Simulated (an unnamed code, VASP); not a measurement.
# The cost of calculations on GeSiHF

The system is a slab of composition GeSiHF. A run at the HSE06 level (4 atoms, 6×6×1 k mesh) finished in 4.1 min in the unnamed code, on 4 threads of an Arm Neoverse V1.

Cell: 4 atoms, edges of 4.000, 4.000 and 31.305 Å, angles of 90°, 90° and 120°. Single points with forces and stress, computed with the unnamed code. Settings: no spin polarisation.

| Method | Basis | k mesh | Gap (eV) | Largest force (eV/Å) | Wall time | Hardware | Notes |
| --- | --- | --- | --- | --- | --- | --- | --- |
| PBE | PAW, 420 eV | 12×12×1 | 1.34 | 0.650 | 8.2 s | 4 threads, Arm Neoverse V1 | also bands on a path |
| r²SCAN | PAW, 500 eV | 6×6×1 | 1.61 | 0.001 | 5.3 s | 4 threads, Arm Neoverse V2 |  |
| HF | PAW, 420 eV | 6×6×1 | 7.54 | 1.012 | 5.4 min | 4 threads, Arm Neoverse V1 | also bands on a path and fields on a grid |
| HSE06 | PAW, 420 eV | 6×6×1 | 2.13 | 0.112 | 4.1 min | 4 threads, Arm Neoverse V1 | also bands on a path and fields on a grid |
| PBE0 | PAW, 420 eV | 6×6×1 | 2.78 | 0.102 | 3.4 min | 4 threads, Arm Neoverse V1 | also bands on a path |

No ratio to PBE is drawn for r²SCAN, HSE06 or PBE0, since the runs differ in hardware or settings.

The cell is the same as above. Single points with forces and stress, computed with VASP 6.6.1. Settings: no spin polarisation.

| Method | Basis | k mesh | Gap (eV) | Largest force (eV/Å) | Hardware |
| --- | --- | --- | --- | --- | --- |
| PBE | PAW (F, Ge_d, H, Si), 520 eV | 12×12×1 | 1.35 | 0.737 | 1 MPI rank, AMD EPYC (Zen 5) |
| r²SCAN | PAW (F, Ge_d, H, Si), 580 eV | 6×6×1 | 1.60 | 0.266 | 1 MPI rank, Intel Xeon (Emerald Rapids) |
| HSE06 | PAW (F, Ge_d, H, Si), 520 eV | 6×6×1 | 2.14 | 0.061 | 1 MPI rank, Intel Xeon |

Another structure of this composition, at the start: 4 atoms, edges of 4.048, 4.048 and 31.305 Å, angles of 90°, 90° and 120°. Relaxations of the atoms and part of the cell, run with the unnamed code. Settings: a 6×6×1 k mesh; no spin polarisation. Each run used 4 threads of an Arm Neoverse V1.

| Method | Basis | Gap (eV) | Wall time | Notes |
| --- | --- | --- | --- | --- |
| PBEsol | PAW, 420 eV | 1.28 | 8.2 s |  |
| r²SCAN | PAW, 500 eV | 1.61 | 33 s | also fields on a grid |

No ratio is drawn from the two times, since the runs differ in settings.

The HSE06 (unnamed code) run was launched with `dft run input.yaml --threads 4 --pin off --max-ram 5529MiB --backend cpu --events-out ev --progress --plain --runs-dir out`.

Times are wall-clock times, each measured once on a shared host, where other jobs can slow it. The unnamed code was a development build of December 2026, and later builds may differ in speed. Gaps lie between the cell's highest filled and lowest empty level on the k mesh. The results hold for the settings shown, and need not be converged.
